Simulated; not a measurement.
# Timings for C9H8O3Ru: PBE, MP2 and more

C9H8O3Ru has 21 atoms, and is taken here as neutral and with spin multiplicity 3, which need not be its ground state. A run at the MP2/def2-SVP level (239 basis functions) finished in 21 s, on 4 threads of an Arm Neoverse V1, building on an earlier run. Every run below took under a minute.

Neighbour distances: Ru–C 1.86 to 2.45 Å, C–O 1.17 to 1.21 Å, C–C 1.41 to 1.49 Å, C–H 1.10 to 1.15 Å. Single points, run with an electronic-structure code. Settings: unrestricted; no search from other starts. Each one ran with 4 threads of an Arm Neoverse V1.

| Method | Basis | Energy (hartree) | Correlation energy (hartree) | Wall time | Notes |
| --- | --- | --- | --- | --- | --- |
| LDA | def2-TZVP (460 functions) | −663.68442 | – | 13 s | core potential; started from an earlier run |
| PBE-D4 | def2-TZVP (460 functions) | −667.99837 | – | 25 s | core potential; started from an earlier run |
| r²SCAN-D4 | def2-TZVP (460 functions) | −668.35319 | – | 50 s | core potential; started from an earlier run |
| HF | STO-3G (95 functions) | −4960.48382 | – | 7.0 s |  |
| PBE0-D4 | def2-TZVP (460 functions) | −667.93490 | – | 55 s | core potential; started from an earlier run |
| MP2 | def2-SVP (239 functions) | −665.86555 | −2.23208 | 21 s | 12 frozen orbitals; core potential; started from an earlier run |

No ratio to PBE-D4/def2-TZVP is drawn for r²SCAN-D4/def2-TZVP, PBE0-D4/def2-TZVP or MP2/def2-SVP, because of different settings or a start from an earlier run. ⟨S²⟩ of the unrestricted determinant reaches 2.38, against 2.00 for a pure spin state.

The MP2/def2-SVP run was launched with `dft run in.yaml --threads 4 --pin off --events-out ev --progress --plain --max-ram 6963MiB`.

Each time is the wall time of a single run on a shared host, where other jobs can slow it. The program was a development build of December 2026, and later builds may differ in speed. The results hold for the settings shown, and need not be converged.
